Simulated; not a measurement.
How long does CCSD(T) take for SnH2Br?

SnH2Br has 4 atoms, and is taken here with a charge of +1 and with spin multiplicity 1. A run at the CCSD(T)/def2-TZVPP level (126 basis functions) needed 23 s, on 2 threads of an Arm Neoverse V1.

Neighbour distances: Sn–Br 2.81 Å, Sn–H 1.76 Å, Br–H 1.43 Å. Single points, computed with an electronic-structure code. Settings: def2-TZVPP (126 functions); core potential. Each one ran with 2 threads of an Arm Neoverse V1.

Method     Energy (hartree)  Correlation energy (hartree)  HOMO–LUMO gap (eV)  Wall time  Notes
PBE-D4     −2788.99387       –                             –                   1.4 s
r²SCAN-D4  −2789.44190       –                             –                   3.3 s
B3LYP-D4   −2789.49280       –                             –                   1.9 s
PBE0-D4    −2789.08869       –                             4.48                1.9 s
ωB97M-V    −2789.18144       –                             –                   8.0 s
CCSD(T)    −2787.28468       −0.60495                      –                   23 s       13 frozen orbitals

At the same numerical settings on the same kind of machine, r²SCAN-D4 took about 2.3 times as long as PBE-D4, ωB97M-V about 5.5 times and CCSD(T) about 16 times.

The CCSD(T) run was launched with:
    dft run in.yaml --threads 2 --pin off --events-out ev --progress --plain --max-ram 4352MiB

Each time is the wall time of a single run on a host shared with other jobs, which makes it rough. The times of the program are those of a development build of December 2026. Unless noted, its times include a search for a lower state from other starts. Results belong to these settings; their convergence is not shown here.
